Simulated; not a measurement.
# The cost of calculations on N4O2

N4O2 (SMILES [N-]=[N+]=O.[N-]=[N+]=O) has 6 atoms, and is taken here as neutral and with spin multiplicity 1. A geometry optimisation at the MP2/def2-TZVPP level (186 basis functions) took 3.9 min, on 2 threads of an Intel Xeon at 2.5 GHz (Skylake/Cascade Lake). Every run below took under five minutes.

Neighbour distances at the start: N–O 1.19 Å, N–N 1.15 Å. No bond of normal length joins N2O and N2O, which come within 3.04 Å. Geometry optimisations, run with an electronic-structure code.

| Method | Basis | Energy (hartree) | Dipole (D) | Wall time | Hardware | Notes |
| --- | --- | --- | --- | --- | --- | --- |
| PBE-D4 | def2-SVP (84 functions) | −368.70951 | 0.40 | 41 s | 2 threads, Arm Neoverse V2 |  |
| r²SCAN-D4 | def2-TZVPP (186 functions) | −369.32099 | 0.24 | 31 s | 4 threads, Intel Xeon 6975P-C (Granite Rapids) |  |
| HF | 6-31G* (90 functions) | −367.36128 | 1.35 | 48 s | 2 threads, Arm Neoverse V2 |  |
| B3LYP-D4 | def2-TZVPP (186 functions) | −369.49281 | 0.11 | 29 s | 4 threads, Intel Xeon 6975P-C (Granite Rapids) |  |
| PBE0-D4 | def2-TZVPP (186 functions) | −369.09463 | 0.04 | 2.2 min | 2 threads, Arm Neoverse V2 |  |
| B2PLYP | def2-TZVPP (186 functions) | −369.25718 | – | 2.4 min | 4 threads, Intel Xeon at 2.7 GHz | 6 frozen orbitals |

No ratio to PBE-D4/def2-SVP is drawn for the higher levels, since the runs differ in hardware or settings.

Neighbour distances at the start: N–O 1.17 to 1.18 Å, N–N 1.12 Å. No bond of normal length joins N2O and N2O, which come within 3.19 Å. Geometry optimisation, computed with an electronic-structure code. Settings: def2-TZVPP (186 functions). MP2 (6 frozen orbitals) took 3.9 min on 2 threads of an Intel Xeon at 2.5 GHz (Skylake/Cascade Lake). Result: energy −368.80060 hartree, correlation energy −1.30162 hartree.

The MP2/def2-TZVPP run was launched with `dft run input.yaml --threads 2 --pin off --max-ram 5120MiB --backend cpu --events-out ev --progress --plain --runs-dir out`.

Times are wall-clock times, each measured once on a shared host, where other jobs can slow it. The program was a development build of December 2026, and later builds may differ in speed. Unless noted, its times include a search for a lower state from other starts. The results hold for the settings shown, and need not be converged.
